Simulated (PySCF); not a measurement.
# C7H11P at 2 levels of theory: results, times and hardware

C7H11P (SMILES CC#CP(C)C1CC1) has 19 atoms, and is taken here as neutral and with spin multiplicity 1. An NMR calculation at the PBE0/pcSseg-1 level (198 basis functions) finished in 30 s in PySCF, on 1 thread of an Arm Neoverse V2. Every run below took under a minute.

Neighbour distances: C–P 1.77 to 1.86 Å, C–C 1.21 to 1.50 Å, C–H 1.08 to 1.09 Å. NMR calculations, run with PySCF 2.14.0 (with in-house routines). Settings: density fitting. Each run used 1 thread of an Arm Neoverse V2.
- B97-2 (def2-SVPD, 252 functions): 47 s; mean C shielding 163.5 ppm, mean H shielding 30.76 ppm, HOMO–LUMO gap 6.40 eV
- PBE0 (pcSseg-1, 198 functions; also field gradients): 30 s; mean C shielding 152.8 ppm, mean H shielding 30.51 ppm, HOMO–LUMO gap 6.75 eV

No cost ratio is given, since the runs differ in settings.

Each time is the wall time of a single run on a shared host, where other jobs can slow it. Results belong to these settings; their convergence is not shown here.
